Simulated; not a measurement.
# Timings for B3SiN4H9: r²SCAN, CCSD(T) and more

B3SiN4H9 (SMILES NB1NBNBN1[SiH3]) has 17 atoms, and is taken here as neutral and with spin multiplicity 1. A run at the CCSD(T)/def2-SVP level (161 basis functions) finished in 3.6 min, on 2 threads of an AMD EPYC (Zen 3). Every run below took under five minutes.

Neighbour distances include: Si–N 1.77 Å, B–N 1.42 to 1.47 Å, Si–H 1.50 to 1.51 Å, N–H 1.02 Å. Single points, run with an electronic-structure code. Hardware for each run: 2 threads of an AMD EPYC (Zen 3).
- MP2 (def2-TZVPP, 385 functions; 12 frozen orbitals): 63 s; energy −587.71479 hartree, correlation energy −1.23938 hartree
- CCSD(T) (def2-SVP, 161 functions; 12 frozen orbitals): 3.6 min; energy −587.14598 hartree, correlation energy −1.10727 hartree

No cost ratio is given, since the runs differ in settings.

Another geometry was used too. Neighbour distances include: Si–N 1.74 Å, B–N 1.41 to 1.45 Å, Si–H 1.46 to 1.47 Å, N–H 1.00 to 1.01 Å. Single point, computed with an electronic-structure code. Settings: def2-SVP (161 functions); no search from other starts. r²SCAN-D4 took 10 s on 2 threads of an AMD EPYC (Zen 3). Result: energy −588.26446 hartree, HOMO–LUMO gap 5.96 eV.

The CCSD(T)/def2-SVP run was launched with `dft run input.yaml --threads 2 --pin off --max-ram 5220MiB --events-out events.jsonl --progress --plain --runs-dir runs`.

Each time is the wall time of a single run on a host shared with other jobs, which makes it rough. The program was a development build of December 2026, and later builds may differ in speed. Unless noted, its times include a search for a lower state from other starts. The results hold for the settings shown, and need not be converged.
